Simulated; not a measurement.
# What PBEsol and HSE06 cost for MgSi17N24

The system is a supercell of composition MgSi17N24. A run at the HSE06 level (42 atoms, 1×1×1 shifted k mesh) needed 44 s, on one NVIDIA H100 GPU and 2 threads of an AMD EPYC 7R13 (Zen 3). Every run below took under a minute.

Cell: 42 atoms, edges of 7.625, 7.625 and 8.731 Å, angles of 90°, 90° and 120°, 10.47 Å³ per atom. Single point with forces, populations, fields on a grid and analysis of states, computed with an electronic-structure code. Settings: plane waves to 420 eV with PAW; a 1×1×1 shifted k mesh; no spin polarisation; symmetry off. HSE06 took 44 s on one NVIDIA H100 GPU and 2 threads of an AMD EPYC 7R13 (Zen 3). Result: gap 0.45 eV, largest force 0.201 eV/Å.

At one k point in this cell, the results of HSE06 may be off.

Starting cell: 42 atoms, edges of 7.625, 7.625 and 8.731 Å, angles of 90°, 90° and 120°, 10.47 Å³ per atom. Its atoms' positions may differ from those above. Relaxation of the atoms, run with an electronic-structure code. Further output: populations. Settings: plane waves to 420 eV with PAW; a 1×1×1 shifted k mesh; no spin polarisation; symmetry off. PBEsol took 17 s on one NVIDIA H100 GPU and 2 threads of an AMD EPYC 7R13 (Zen 3). Result: gap 0.07 eV.

The HSE06 run was launched with `dft run in.yaml --threads 2 --pin off --max-ram 30400MiB --runs-dir r --events-out ev --progress --plain --backend cuda --devices 0, --max-vram 18GiB`.

Times are wall-clock times, each measured once on a host shared with other jobs, which makes it rough. Other jobs may have used the GPU too. The times of the program are those of a development build of December 2026. Gaps lie between the cell's highest filled and lowest empty level on the k mesh. The 1×1×1 mesh is coarse, and a denser one would cost more. The results hold for the settings shown, and need not be converged.
